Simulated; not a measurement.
# CH5GeIn: results and run times by method

CH5GeIn (SMILES [CH3][GeH-][InH+]) has 8 atoms, and is taken here as neutral and with spin multiplicity 1. A run at the CCSD(T)/def2-TZVP level (159 basis functions) needed 68 s, on 2 threads of an Arm Neoverse V1. Every run below took under five minutes.

Neighbour distances include: In–Ge 2.77 Å, Ge–C 2.04 Å, In–H 1.99 Å, Ge–H 1.64 Å. Single points, computed with an electronic-structure code. Each one ran with 2 threads of an Arm Neoverse V1.
- r²SCAN-D4 (def2-SVP, 97 functions; no search from other starts; core potential): 2.0 s; energy −2307.94860 hartree
- HF (STO-3G, 55 functions): 0.46 s; energy −7774.83305 hartree

No cost ratio is given, since the runs differ in settings.

Another geometry was used too. Neighbour distances include: In–Ge 2.66 Å, Ge–C 2.04 Å, In–H 1.81 Å, Ge–H 1.61 Å. Single point, computed with an electronic-structure code. Settings: def2-TZVP (159 functions); core potential. CCSD(T) (14 frozen orbitals) took 68 s on 2 threads of an Arm Neoverse V1. Result: energy −2306.07821 hartree, correlation energy −0.75101 hartree.

The CCSD(T)/def2-TZVP run was launched with `dft run input.yaml --threads 2 --pin off --max-ram 4350MiB --events-out events.jsonl --progress --plain --runs-dir runs`.

Each time is the wall time of a single run on a shared host, where other jobs can slow it. The times of the program are those of a development build of December 2026. Unless noted, its times include a search for a lower state from other starts. The results hold for the settings shown, and need not be converged.
